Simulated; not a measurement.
# CrNH2: results and run times by method

CrNH2 has 4 atoms, and is taken here with a charge of +1 and with spin multiplicity 5, which need not be its ground state. A run at the CCSDT(Q)/def2-SVP level (55 basis functions) finished in 2.0 min, on 1 thread of an Intel Xeon at 2.6 GHz. Every run below took under five minutes.

Neighbour distances: Cr–N 2.16 Å, N–H 1.02 Å. Single points, computed with an electronic-structure code. Each run used 1 thread of an Intel Xeon at 2.6 GHz.

| Method | Basis | Energy (hartree) | Correlation energy (hartree) | Wall time | Notes |
| --- | --- | --- | --- | --- | --- |
| PBE | def2-SVP (55 functions) | −1099.64929 | – | 16 s | unrestricted |
| revPBE | def2-SVP (55 functions) | −1099.83995 | – | 15 s | unrestricted |
| r²SCAN | def2-SVP (55 functions) | −1099.90530 | – | 29 s | unrestricted; also forces |
| HF | def2-SVP (55 functions) | −1098.55407 | – | 3.4 s | unrestricted |
| B3LYP | def2-SVP (55 functions) | −1099.97169 | – | 10 s | unrestricted |
| HSE06 | def2-SVP (55 functions) | −1099.67162 | – | 12 s | unrestricted |
| PBE0 | def2-SVP (55 functions) | −1099.68134 | – | 13 s | unrestricted; also forces |
| B2PLYP | def2-SVP (55 functions) | −1099.61254 | – | 19 s | 10 frozen orbitals; unrestricted |
| RPA@PBE | def2-SVP (55 functions) | −1098.91355 | −0.42107 | 17 s | 10 frozen orbitals; unrestricted |
| CCSD(T) | def2-SVP (55 functions) | −1098.78609 | −0.23201 | 40 s | 10 frozen orbitals; unrestricted; also forces |
| CCSDT | STO-3G (25 functions) | −1087.19007 | −0.09565 | 26 s | 10 frozen orbitals; restricted open-shell |
| CCSDT(Q) | def2-SVP (55 functions) | −1098.78918 | −0.23510 | 2.0 min | 10 frozen orbitals; unrestricted |

No ratio to PBE/def2-SVP is drawn for the higher levels, because of different settings or searches for a lower state. ⟨S²⟩ of the unrestricted determinant reaches 6.99, against 6.00 for a pure spin state. CCSDT(Q)/def2-SVP lies 3.09 millihartree below CCSD(T)/def2-SVP. The T1 diagnostic reaches 0.052, so coupled cluster is less dependable here than usual.

The CCSDT(Q)/def2-SVP run was launched with `dft run in.yaml --threads 1 --pin off --events-out ev --progress --plain --max-ram 2393MiB`.

Times are wall-clock times, each measured once on a shared host, where other jobs can slow it. The times of the program are those of a development build of December 2026. Unless noted, its times include a search for a lower state from other starts. The results hold for the settings shown, and need not be converged.
